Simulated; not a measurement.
The cost of calculations on CH5O2Sc

CH5O2Sc has 9 atoms, and is taken here as neutral and with spin multiplicity 1. A run at the r²SCAN-D4/def2-SVP level (98 basis functions) finished in 1.5 s, on 2 threads of an Intel Xeon Platinum 8488C (Sapphire Rapids).

Neighbour distances include: Sc–O 1.95 to 2.29 Å, Sc–C 2.17 Å, Sc–H 1.76 to 2.15 Å, O–H 0.96 to 1.04 Å. Single points, computed with an electronic-structure code. Each one ran with 2 threads of an Intel Xeon Platinum 8488C (Sapphire Rapids).

Method     Basis                    Energy (hartree)  HOMO–LUMO gap (eV)  Wall time  Notes
r²SCAN-D4  def2-SVP (98 functions)  −951.77495        0.16                1.5 s      no search from other starts
HF         STO-3G (38 functions)    −940.08007        –                   0.30 s

No ratio is drawn from the two times, since the runs differ in settings.

The r²SCAN-D4/def2-SVP run was launched with:
    dft run input.yaml --threads 2 --pin off --max-ram 5220MiB --events-out events.jsonl --progress --plain --runs-dir runs

Times are wall-clock times, each measured once on a shared host, where other jobs can slow it. The times of the program are those of a development build of December 2026. Unless noted, its times include a search for a lower state from other starts. The results hold for the settings shown, and need not be converged.
